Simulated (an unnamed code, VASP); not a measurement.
# What PBE and HSE06 cost for BeIn15O23

The system is a supercell of composition BeIn15O23 with a charge of +1 per cell. A run at the HSE06 level (39 atoms, 1×1×1 shifted k mesh) needed 46 s in the unnamed code, on 8 threads of an Arm Neoverse V2.

Cell: 39 atoms, edges of 8.910 Å, angles of 109.5°, 13.96 Å³ per atom. Single points with forces, run with the unnamed code. Settings: no spin polarisation. Each run used 8 threads of an Arm Neoverse V2.
- LDA (plane waves to 420 eV with PAW (an earlier set); 1×1×1 shifted mesh): 4.2 s; gap 2.77 eV, largest force 0.406 eV/Å
- PBE (plane waves to 420 eV with PAW (an earlier set); 2×2×2 shifted mesh): 13 s; gap 1.89 eV, largest force 0.042 eV/Å
- r²SCAN (plane waves to 500 eV with PAW (an earlier set); 1×1×1 shifted mesh): 7.0 s; gap 3.25 eV, largest force 0.291 eV/Å
- HSE06 (plane waves to 420 eV with PAW (an earlier set); 1×1×1 shifted mesh): 46 s; gap 4.26 eV, largest force 0.468 eV/Å

On like hardware and at like settings, HSE06 took about 11 times as long as LDA. No ratio to LDA is drawn for r²SCAN, since the runs differ in settings. From LDA to HSE06 the gap goes from 2.77 to 4.26 eV.

Cell: 39 atoms, edges of 8.910 Å, angles of 109.5°, 13.96 Å³ per atom. Its atoms' positions may differ from those above. Single points with forces and stress, run with VASP 6.6.1. Settings: a 1×1×1 k mesh; no spin polarisation.
- PBE (plane waves to 520 eV with PAW (Be, In_d, O)): largest force 0.037 eV/Å
- r²SCANh (plane waves to 580 eV with PAW (Be, In_d, O); PRECFOCK = Fast): largest force 0.344 eV/Å

The HSE06 run was launched with `dft run input.yaml --threads 8 --pin off --max-ram 18841MiB --backend cpu --events-out ev --progress --plain --runs-dir out`.

Times are wall-clock times, each measured once on a host shared with other jobs, which makes it rough. The unnamed code was a development build of December 2026, and later builds may differ in speed. Gaps lie between the cell's highest filled and lowest empty level on the k mesh. The 1×1×1 mesh is coarse, and a denser one would cost more. Results belong to these settings; their convergence is not shown here.
